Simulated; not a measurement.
NaAsH2: results and run times by method

NaAsH2 has 4 atoms, and is taken here as neutral and with spin multiplicity 1. A run at the CCSD(T)/def2-QZVPP level (207 basis functions) finished in 17 s, on 1 thread of an Arm Neoverse V2. Every run below took under a minute.

Neighbour distances: Na–As 2.72 Å, As–H 1.53 Å. Single points, computed with an electronic-structure code. Settings: def2-QZVPP (207 functions). Each one ran with 1 thread of an Arm Neoverse V2.

Method   Energy (hartree)  Correlation energy (hartree)  HOMO–LUMO gap (eV)  Wall time  Notes
BLYP     −2399.48278       –                             –                   4.0 s
PBE      −2398.97852       –                             1.99                3.3 s
B97M-V   −2398.97555       –                             –                   14 s
r²SCAN   −2399.38889       –                             –                   6.0 s
HF       −2397.27208       –                             –                   9.0 s      unrestricted
B3LYP    −2399.49421       –                             –                   5.5 s
PBE0     −2399.05488       –                             3.24                4.7 s
ωB97M-V  −2399.27891       –                             5.92                16 s
B2PLYP   −2398.89691       –                             –                   10 s       19 frozen orbitals
CCSD(T)  −2397.47453       −0.20242                      –                   17 s       19 frozen orbitals

On like hardware and at like settings, ωB97M-V took about 4.8 times as long as PBE, B2PLYP about 3.0 times and CCSD(T) about 5.1 times.

The CCSD(T) run was launched with:
    dft run in.yaml --threads 1 --pin off --events-out ev --progress --plain --max-ram 2393MiB

Each time is the wall time of a single run on a host shared with other jobs, which makes it rough. The times of the program are those of a development build of December 2026. Unless noted, its times include a search for a lower state from other starts. The results hold for the settings shown, and need not be converged.
